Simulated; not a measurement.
# How long does CCSD(T) take for C2H5BO?

C2H5BO has 9 atoms, and is taken here as neutral and with spin multiplicity 1. A run at the CCSD(T)/def2-TZVPP level (194 basis functions) finished in 43 s, on 2 threads of an Arm Neoverse V2. Every run below took under a minute.

Neighbour distances: C–O 1.43 Å, B–O 1.30 Å, B–C 1.39 Å, C–H 1.08 to 1.09 Å. Single points, computed with an electronic-structure code. Settings: def2-TZVPP (194 functions). Hardware for each run: 2 threads of an Arm Neoverse V2.

| Method | Energy (hartree) | Correlation energy (hartree) | HOMO–LUMO gap (eV) | Wall time | Notes |
| --- | --- | --- | --- | --- | --- |
| PBE-D4 | −179.11442 | – | – | 1.6 s |  |
| r²SCAN-D4 | −179.23814 | – | – | 2.8 s |  |
| B3LYP-D4 | −179.36449 | – | – | 2.2 s |  |
| PBE0-D4 | −179.12948 | – | 6.36 | 2.0 s |  |
| ωB97M-V | −179.26520 | – | – | 6.5 s |  |
| CCSD(T) | −178.96719 | −0.72008 | – | 43 s | 4 frozen orbitals |

At the same numerical settings on the same kind of machine, r²SCAN-D4 took about 1.8 times as long as PBE-D4, ωB97M-V about 4.2 times and CCSD(T) about 28 times.

The CCSD(T) run was launched with `dft run in.yaml --threads 2 --pin off --events-out ev --progress --plain --max-ram 4352MiB`.

Times are wall-clock times, each measured once on a host shared with other jobs, which makes it rough. The program was a development build of December 2026, and later builds may differ in speed. Unless noted, its times include a search for a lower state from other starts. The results hold for the settings shown, and need not be converged.
